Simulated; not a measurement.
Timings for AlSi5: PBE, CCSD(T) and more

AlSi5 has 6 atoms, and is taken here as neutral and with spin multiplicity 4, which need not be its ground state. A run at the CCSD(T)/def2-TZVP level (222 basis functions) took 12 min, on 4 threads of an Arm Neoverse V2, building on an earlier run.

Neighbour distances: Si–Si 2.29 to 2.74 Å, Al–Si 2.47 to 2.58 Å. Single points, run with an electronic-structure code. Settings: unrestricted; no search from other starts. Each run used 4 threads of an Arm Neoverse V2.

Method      Basis                      Energy (hartree)  Correlation energy (hartree)  Wall time  Notes
PBE-D4      def2-TZVP (222 functions)  −1689.04853       –                             5.5 s      started from an earlier run
r²SCAN-D4   def2-TZVP (222 functions)  −1689.72832       –                             16 s       started from an earlier run
HF          6-31G (78 functions)       −1686.17057       –                             1.4 s
B3LYP-D4    6-31G (78 functions)       −1689.69030       –                             2.1 s
PBE0-D4     def2-TZVP (222 functions)  −1689.17777       –                             11 s       started from an earlier run
r²SCAN0-D4  def2-TZVP (222 functions)  −1689.69423       –                             21 s       started from an earlier run
B2PLYP      def2-TZVP (222 functions)  −1689.14081       –                             18 s       30 frozen orbitals; started from an earlier run
CCSD(T)     def2-TZVP (222 functions)  −1687.17884       −0.69832                      12 min     30 frozen orbitals; started from an earlier run

On like hardware and at like settings, B3LYP-D4/6-31G took about 1.6 times as long as HF/6-31G. No ratio to HF/6-31G is drawn for the other higher levels, since the runs differ in settings. ⟨S²⟩ of the unrestricted determinant reaches 4.17, against 3.75 for a pure spin state.

The CCSD(T)/def2-TZVP run was launched with:
    dft run in.yaml --threads 4 --pin off --events-out ev --progress --plain --max-ram 4787MiB

Times are wall-clock times, each measured once on a host shared with other jobs, which makes it rough. The times of the program are those of a development build of December 2026. The results hold for the settings shown, and need not be converged.
